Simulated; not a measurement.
# How long does CCSD(T) take for C6H16Sn?

C6H16Sn has 23 atoms, and is taken here as neutral and with spin multiplicity 1. A run at the CCSD(T)/def2-SVP level (190 basis functions) needed 3.9 min, on 4 threads of an Intel Xeon at 2.5 GHz, building on an earlier run. Every run below took under five minutes.

Neighbour distances: Sn–C 2.16 to 2.17 Å, C–C 1.53 Å, Sn–H 1.73 Å, C–H 1.10 to 1.11 Å. Single points, run with an electronic-structure code. Settings: no search from other starts; core potential; started from an earlier run. Each run used 4 threads of an Intel Xeon at 2.5 GHz.

| Method | Basis | Energy (hartree) | Correlation energy (hartree) | HOMO–LUMO gap (eV) | Dipole (D) | Wall time | Notes |
| --- | --- | --- | --- | --- | --- | --- | --- |
| BLYP-D4 | def2-TZVP (332 functions) | −452.47044 | – | 5.89 | – | 12 s |  |
| PBE-D4 | def2-TZVP (332 functions) | −452.30961 | – | 6.03 | – | 9.6 s |  |
| r²SCAN-D4 | def2-TZVP (332 functions) | −452.57810 | – | 6.75 | – | 16 s |  |
| HF | def2-TZVP (332 functions) | −449.94347 | – | 12.88 | – | 13 s |  |
| PBE0-D4 | def2-TZVP (332 functions) | −452.36902 | – | 7.98 | 0.63 | 27 s | also forces |
| r²SCAN0-D4 | def2-TZVP (332 functions) | −452.53473 | – | 8.49 | – | 24 s |  |
| MP2 | def2-TZVP (332 functions) | −451.30827 | −1.36480 | – | – | 21 s | 10 frozen orbitals |
| RPA@PBE | def2-TZVP (332 functions) | −452.09406 | −2.22555 | – | – | 30 s | 10 frozen orbitals |
| CCSD(T) | def2-SVP (190 functions) | −450.81150 | −1.13090 | – | – | 3.9 min | 10 frozen orbitals |

No ratio to PBE-D4/def2-TZVP is drawn for the higher levels, because of different settings or a start from an earlier run.

The CCSD(T)/def2-SVP run was launched with `dft run in.yaml --threads 4 --pin off --events-out ev --progress --plain --max-ram 4787MiB`.

Times are wall-clock times, each measured once on a shared host, where other jobs can slow it. The times of the program are those of a development build of December 2026. The results hold for the settings shown, and need not be converged.
